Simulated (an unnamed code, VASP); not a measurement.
# How long does r²SCAN take for InB2As3?

The system is a crystal of composition InB2As3. A run at the r²SCAN level (6 atoms, 12×12×2 k mesh) took 4.8 s in the unnamed code, on 4 threads of an AMD EPYC 9R45 (Zen 5).

Cell: 6 atoms, space group P3m1, edges of 3.290, 3.290 and 11.857 Å, angles of 90°, 90° and 120°, 18.52 Å³ per atom. Single points with forces, stress and bands on a path, computed with the unnamed code. Settings: a 12×12×2 k mesh; no spin polarisation. Each one ran with 4 threads of an AMD EPYC 9R45 (Zen 5).
- PBE (plane waves to 420 eV with PAW): 2.9 s; no gap, pressure 1.7 GPa, largest force 0.164 eV/Å
- r²SCAN (plane waves to 500 eV with PAW; also fields on a grid): 4.8 s; no gap, pressure 0.0 GPa, largest force 0.003 eV/Å

No cost ratio is given, since the runs differ in settings.

Starting cell: 6 atoms, space group P3m1, edges of 3.310, 3.310 and 11.916 Å, angles of 90°, 90° and 120°, 18.85 Å³ per atom. Relaxation of cell and atoms, run with VASP 6.6.1. Settings: plane waves to 600 eV with PAW (As, B, In_d); a 12×12×2 k mesh; no spin polarisation; r²SCAN. Result: relaxed volume 18.54 Å³/atom, no gap.

The r²SCAN (unnamed code) run was launched with `dft run input.yaml --threads 4 --pin off --max-ram 6451MiB --backend cpu --events-out ev --progress --plain --runs-dir out`.

Each time is the wall time of a single run on a host shared with other jobs, which makes it rough. The times of the unnamed code are those of a development build of December 2026. The results hold for the settings shown, and need not be converged.
